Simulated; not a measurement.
# The cost of calculations on C2HGeN

C2HGeN (SMILES C#C[N+]#[Ge]) has 5 atoms, and is taken here with a charge of +1 and with spin multiplicity 2. A run at the CCSD(T)/def2-SVP level (79 basis functions) finished in 8.4 s, on 2 threads of an Arm Neoverse V1.

Neighbour distances: Ge–N 1.76 Å, C–N 1.24 Å, C–C 1.25 Å, C–H 1.07 Å. Single points, computed with an electronic-structure code. Settings: unrestricted. Hardware for each run: 2 threads of an Arm Neoverse V1.
- PBE0 (def2-TZVPD, 174 functions; also forces): 70 s; energy −2207.80985 hartree
- MP2 (def2-TZVPP, 155 functions; 12 frozen orbitals): 21 s; energy −2206.48065 hartree, correlation energy −0.64284 hartree
- CCSD(T) (def2-SVP, 79 functions; 12 frozen orbitals): 8.4 s; energy −2206.02941 hartree, correlation energy −0.60820 hartree

No ratio to PBE0/def2-TZVPD is drawn for MP2/def2-TZVPP or CCSD(T)/def2-SVP, since the runs differ in settings. ⟨S²⟩ of the unrestricted determinant reaches 1.12, against 0.75 for a pure spin state.

Another geometry was used too. Neighbour distances: Ge–N 1.72 Å, C–N 1.26 Å, C–C 1.24 Å, C–H 1.06 Å. Single point, computed with an electronic-structure code. Settings: def2-SVP (79 functions); unrestricted; no search from other starts. r²SCAN-D4 took 28 s on 2 threads of an Arm Neoverse V1. Result: energy −2207.73887 hartree.

The CCSD(T)/def2-SVP run was launched with `dft run input.yaml --threads 2 --pin off --max-ram 4350MiB --events-out events.jsonl --progress --plain --runs-dir runs`.

Each time is the wall time of a single run on a host shared with other jobs, which makes it rough. The program was a development build of December 2026, and later builds may differ in speed. Unless noted, its times include a search for a lower state from other starts. Results belong to these settings; their convergence is not shown here.
